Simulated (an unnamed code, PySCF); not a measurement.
# Timings for C6H4FNS: r²SCAN, CCSD(T) and more

C6H4FNS (SMILES Fc1cc2sccc2[nH]1) has 13 atoms, and is taken here as neutral and with spin multiplicity 1. A run at the CCSD(T)/def2-SVP level (150 basis functions) finished in 36 s in the unnamed code, on 4 threads of an Arm Neoverse V2.

Neighbour distances include: C–S 1.72 to 1.74 Å, C–F 1.32 Å, C–N 1.37 to 1.38 Å, C–C 1.37 to 1.43 Å. Single points, run with the unnamed code. Hardware for each run: 4 threads of an Arm Neoverse V2.
- MP2 (def2-TZVPP, 346 functions; 13 frozen orbitals): 10 s; energy −782.63254 hartree, correlation energy −1.56005 hartree
- CCSD(T) (def2-SVP, 150 functions; 13 frozen orbitals): 36 s; energy −781.83274 hartree, correlation energy −1.33935 hartree

No ratio is drawn from the two times, since the runs differ in settings.

Another geometry was used too. Neighbour distances include: C–S 1.72 to 1.74 Å, C–F 1.34 Å, C–N 1.36 to 1.37 Å, C–C 1.36 to 1.41 Å. NMR calculation with field gradients, run with PySCF 2.14.0 (with in-house routines). Settings: pcSseg-1 (180 functions); density fitting; PBE0. Result: mean C shielding 62.4 ppm, mean H shielding 24.85 ppm, HOMO–LUMO gap 5.68 eV.

Neighbour distances include: C–S 1.72 to 1.74 Å, C–F 1.34 Å, C–N 1.36 to 1.37 Å, C–C 1.36 to 1.41 Å. Single point, computed with the unnamed code. Settings: def2-SVP (150 functions); no search from other starts. r²SCAN-D4 took 1.9 s on 4 threads of an Arm Neoverse V2. Result: energy −783.17236 hartree.

The CCSD(T)/def2-SVP run was launched with `dft run input.yaml --threads 4 --pin off --max-ram 7830MiB --events-out events.jsonl --progress --plain --runs-dir runs`.

Each time is the wall time of a single run on a host shared with other jobs, which makes it rough. The unnamed code was a development build of December 2026, and later builds may differ in speed. Unless noted, its times include a search for a lower state from other starts. Results belong to these settings; their convergence is not shown here.
